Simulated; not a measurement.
# How long does r²SCAN take for Ni16Ga7O12?

The system is an interface cell of composition Ni16Ga7O12. A relaxation of the atoms at the r²SCAN+rVV10 level (35 atoms, 6×6×1 k mesh) needed 26 min, on 8 threads of an Intel Xeon 6975P-C (Granite Rapids).

Starting cell: 35 atoms, edges of 4.975, 4.975 and 27.252 Å, angles of 90°, 90° and 120°. Relaxation of the atoms, computed with an electronic-structure code. Further output: populations. Settings: plane waves to 500 eV with PAW (an earlier set); a 6×6×1 k mesh; spin-polarised. r²SCAN+rVV10 took 26 min on 8 threads of an Intel Xeon 6975P-C (Granite Rapids). Result: no gap, net moment 12.80 μB.

Another structure of this composition, at the start: 35 atoms, edges of 4.946, 4.946 and 27.134 Å, angles of 90°, 90° and 120°. Relaxation of the atoms, run with an electronic-structure code. Further output: populations. Settings: plane waves to 420 eV with PAW (an earlier set); a 6×6×1 k mesh; spin-polarised. LDA took 18 min on 8 threads of an Intel Xeon 6975P-C (Granite Rapids). Result: no gap, net moment 12.27 μB.

The r²SCAN+rVV10 run was launched with `dft run input.yaml --threads 8 --pin off --max-ram 24576MiB --backend cpu --events-out ev --progress --plain --runs-dir out`.

Times are wall-clock times, each measured once on a host shared with other jobs, which makes it rough. The times of the program are those of a development build of December 2026. With spin, its times can include a search for a lower state. Some runs may not have reached the lowest state. Results belong to these settings; their convergence is not shown here.
